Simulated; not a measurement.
The cost of calculations on AlH2OCl3

AlH2OCl3 has 7 atoms, and is taken here with a charge of −1 and with spin multiplicity 2. A run at the PBE0-D4/def2-TZVPD level (239 basis functions) needed 11 s, on 4 threads of an Arm Neoverse V2, building on an earlier run.

Neighbour distances: Al–Cl 2.11 to 2.14 Å, Al–O 1.98 Å, O–H 0.98 Å. Single points, run with an electronic-structure code. Settings: def2-TZVPD (239 functions); unrestricted; no search from other starts; started from an earlier run. Each one ran with 4 threads of an Arm Neoverse V2.

Method     Energy (hartree)  Wall time
PBE-D4     −1699.03293       5.5 s
r²SCAN-D4  −1699.65766       13 s
PBE0-D4    −1699.16386       11 s

No ratio to PBE-D4 is drawn for r²SCAN-D4 or PBE0-D4, because of a start from an earlier run. The highest filled level lies above zero in at least one run, where the extra charge is then held only by the finite basis.

The PBE0-D4 run was launched with:
    dft run in.yaml --threads 4 --pin off --events-out ev --progress --plain --max-ram 3916MiB

Each time is the wall time of a single run on a shared host, where other jobs can slow it. The program was a development build of December 2026, and later builds may differ in speed. Results belong to these settings; their convergence is not shown here.
